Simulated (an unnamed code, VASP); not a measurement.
# ErGa2: results and run times by method

The system is a crystal of composition ErGa2. A run at the r²SCAN level (3 atoms, 2×2×2 shifted k mesh) took 15 min in VASP, with 1 MPI rank on an Intel Xeon Platinum 8488C (Sapphire Rapids).

Starting cell: 3 atoms, space group P6/mmm, edges of 4.230, 4.230 and 4.000 Å, angles of 90°, 90° and 120°, 20.66 Å³ per atom. Relaxation of cell and atoms, run with the unnamed code. Settings: plane waves to 770 eV with PAW (another set); a 12×12×12 k mesh; no spin polarisation; PBE. Result: relaxed volume 20.39 Å³/atom, no gap.

Another cell: 3 atoms, space group P1, edges of 4.242, 4.307 and 3.897 Å, angles of 93°, 87.9° and 119.5°, 20.63 Å³ per atom. Single point with forces, stress and populations, computed with VASP 6.6.1. Settings: plane waves to 800 eV with PAW (Er, Ga_d); a 2×2×2 shifted k mesh; spin-polarised. r²SCAN took 15 min with 1 MPI rank on an Intel Xeon Platinum 8488C (Sapphire Rapids). Result: pressure 3.7 GPa, largest force 3.407 eV/Å, net moment 3.44 μB.

The forces show that the atoms are well away from equilibrium. The time of r²SCAN includes a first step with PBE, which took 2.1 min.

Each step of the r²SCAN run was launched with `mpirun -np 1 vasp_std > vasp.out`.

Each time is the wall time of a single run on a shared host, where other jobs can slow it. The unnamed code was a development build of December 2026. The 2×2×2 mesh is coarse, and a denser one would cost more. Some runs may not have reached the lowest state. Results belong to these settings; their convergence is not shown here.
